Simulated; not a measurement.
# Timings for Ga2H4O5: PBE, PBE0 and more

Ga2H4O5 has 11 atoms, and is taken here as neutral and with spin multiplicity 3, which need not be its ground state. A run at the PBE0-D4/def2-TZVP level (275 basis functions) finished in 59 s, on 4 threads of an Arm Neoverse V2.

Neighbour distances: Ga–O 1.78 to 2.05 Å, O–O 1.43 Å, O–H 0.96 to 0.99 Å. Single points, computed with an electronic-structure code. Settings: def2-TZVP (275 functions); unrestricted; no search from other starts. Hardware for each run: 4 threads of an Arm Neoverse V2.

| Method | Energy (hartree) | Wall time | Notes |
| --- | --- | --- | --- |
| PBE-D4 | −4227.36777 | 17 s | started from an earlier run |
| r²SCAN-D4 | −4228.13442 | 41 s | started from an earlier run |
| PBE0-D4 | −4227.42889 | 59 s |  |

No ratio to PBE-D4 is drawn for r²SCAN-D4 or PBE0-D4, because of different settings or a start from an earlier run.

The PBE0-D4 run was launched with `dft run in.yaml --threads 4 --pin off --events-out ev --progress --plain --max-ram 4787MiB`.

Each time is the wall time of a single run on a shared host, where other jobs can slow it. The program was a development build of December 2026, and later builds may differ in speed. The results hold for the settings shown, and need not be converged.
